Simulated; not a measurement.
# How long does HSE06 take for Al3H7O8?

Al3H7O8 has 18 atoms, and is taken here with a charge of −1 and with spin multiplicity 2. A run at the HSE06-D4/def2-TZVP level (401 basis functions) finished in 27 s, on 4 threads of an Intel Xeon at 2.8 GHz, building on an earlier run. Every run below took under a minute.

Neighbour distances: Al–Al 2.74 to 2.76 Å, Al–O 1.71 to 1.93 Å, O–H 0.97 to 0.99 Å. Single points, computed with an electronic-structure code. Settings: def2-TZVP (401 functions); unrestricted; no search from other starts. Each run used 4 threads of an Intel Xeon at 2.8 GHz.

| Method | Energy (hartree) | Wall time | Notes |
| --- | --- | --- | --- |
| PBE-D4 | −1333.20847 | 12 s | started from an earlier run |
| HSE06-D4 | −1333.21526 | 27 s | started from an earlier run |
| PBE0-D4 | −1333.25965 | 26 s |  |

No ratio to PBE-D4 is drawn for HSE06-D4 or PBE0-D4, because of different settings or a start from an earlier run. The highest filled level lies above zero in at least one run, where the extra charge is then held only by the finite basis.

The HSE06-D4 run was launched with `dft run in.yaml --threads 4 --pin off --events-out ev --progress --plain --max-ram 6963MiB`.

Each time is the wall time of a single run on a host shared with other jobs, which makes it rough. The times of the program are those of a development build of December 2026. Results belong to these settings; their convergence is not shown here.
